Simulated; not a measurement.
# CH3BSi at 3 levels of theory: results, times and hardware

CH3BSi has 6 atoms, and is taken here with a charge of +1 and with spin multiplicity 2. A run at the CCSD(T)/def2-TZVP level (117 basis functions) took 41 s, on 1 thread of an Arm Neoverse V1. Every run below took under a minute.

Neighbour distances: B–Si 1.90 Å, B–C 1.50 Å, C–H 1.09 to 1.10 Å. Single points, run with an electronic-structure code. Settings: unrestricted. Each one ran with 1 thread of an Arm Neoverse V1.

| Method | Basis | Energy (hartree) | Wall time | Notes |
| --- | --- | --- | --- | --- |
| r²SCAN-D4 | def2-SVP (61 functions) | −353.62112 | 3.3 s | no search from other starts |
| HF | STO-3G (22 functions) | −348.81942 | 0.48 s |  |

No ratio is drawn from the two times, since the runs differ in settings. ⟨S²⟩ of the unrestricted determinant reaches 1.01, against 0.75 for a pure spin state.

Another geometry was used too. Neighbour distances: B–Si 2.04 Å, B–C 1.49 Å, C–H 1.11 Å. Single point, computed with an electronic-structure code. Settings: def2-TZVP (117 functions); unrestricted. CCSD(T) (7 frozen orbitals) took 41 s on 1 thread of an Arm Neoverse V1. Result: energy −353.25944 hartree, correlation energy −0.35633 hartree.

⟨S²⟩ of the unrestricted determinant reaches 1.00, against 0.75 for a pure spin state. The T1 diagnostic reaches 0.058, so coupled cluster is less dependable here than usual.

The CCSD(T)/def2-TZVP run was launched with `dft run input.yaml --threads 1 --pin off --max-ram 2610MiB --events-out events.jsonl --progress --plain --runs-dir runs`.

Each time is the wall time of a single run on a host shared with other jobs, which makes it rough. The program was a development build of December 2026, and later builds may differ in speed. Unless noted, its times include a search for a lower state from other starts. Results belong to these settings; their convergence is not shown here.
